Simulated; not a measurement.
# How long does r²SCAN take for LiRh4Cu2O8?

The system is a periodic cell of composition LiRh4Cu2O8. A run at the r²SCAN level (15 atoms, 7×7×6 k mesh) finished in 4.2 min, on 1 thread of an Arm Neoverse V1. Every run below took under five minutes.

Cell: 15 atoms, edges of 6.003, 6.003 and 6.298 Å, angles of 118.5°, 118.5° and 60.1°, 10.94 Å³ per atom. Single points with forces, stress, populations and field gradients, run with an electronic-structure code. Settings: a 7×7×6 k mesh; no spin polarisation. Each run used 1 thread of an Arm Neoverse V1.

| Method | Basis | Gap (eV) | Pressure (GPa) | Largest force (eV/Å) | Wall time |
| --- | --- | --- | --- | --- | --- |
| PBE | PAW, 420 eV | none | −2.4 | 0.312 | 2.0 min |
| r²SCAN | PAW, 500 eV | none | −8.0 | 0.375 | 4.2 min |

No ratio is drawn from the two times, since the runs differ in settings.

The r²SCAN run was launched with `dft run input.yaml --threads 1 --pin off --max-ram 3072MiB --backend cpu --events-out ev --progress --plain --runs-dir out`.

Each time is the wall time of a single run on a shared host, where other jobs can slow it. The times of the program are those of a development build of December 2026. The results hold for the settings shown, and need not be converged.
